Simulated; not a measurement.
# What r²SCAN and CCSD(T) cost for C4H5Se

C4H5Se (SMILES [Se-]CC1C=C1) has 10 atoms, and is taken here with a charge of −1 and with spin multiplicity 1. A run at the CCSD(T)/def2-SVPD level (161 basis functions) needed 49 s, on 4 threads of an Arm Neoverse V1. Every run below took under a minute.

Neighbour distances: C–Se 2.01 Å, C–C 1.30 to 1.52 Å, C–H 1.09 to 1.10 Å. Single points, computed with an electronic-structure code. Hardware for each run: 4 threads of an Arm Neoverse V1.
- MP2 (def2-TZVPPD, 290 functions; 13 frozen orbitals): 13 s; energy −2555.13418 hartree, correlation energy −0.93923 hartree
- CCSD(T) (def2-SVPD, 161 functions; 13 frozen orbitals): 49 s; energy −2554.61868 hartree, correlation energy −0.88074 hartree

No ratio is drawn from the two times, since the runs differ in settings.

Another geometry was used too. Neighbour distances: C–Se 1.96 Å, C–C 1.30 to 1.50 Å, C–H 1.06 to 1.09 Å. Single point, run with an electronic-structure code. Settings: def2-SVPD (161 functions); no search from other starts. r²SCAN-D4 took 2.6 s on 4 threads of an Arm Neoverse V1. Result: energy −2556.42496 hartree.

The CCSD(T)/def2-SVPD run was launched with `dft run input.yaml --threads 4 --pin off --max-ram 7830MiB --events-out events.jsonl --progress --plain --runs-dir runs`.

Each time is the wall time of a single run on a host shared with other jobs, which makes it rough. The program was a development build of December 2026, and later builds may differ in speed. Unless noted, its times include a search for a lower state from other starts. Results belong to these settings; their convergence is not shown here.
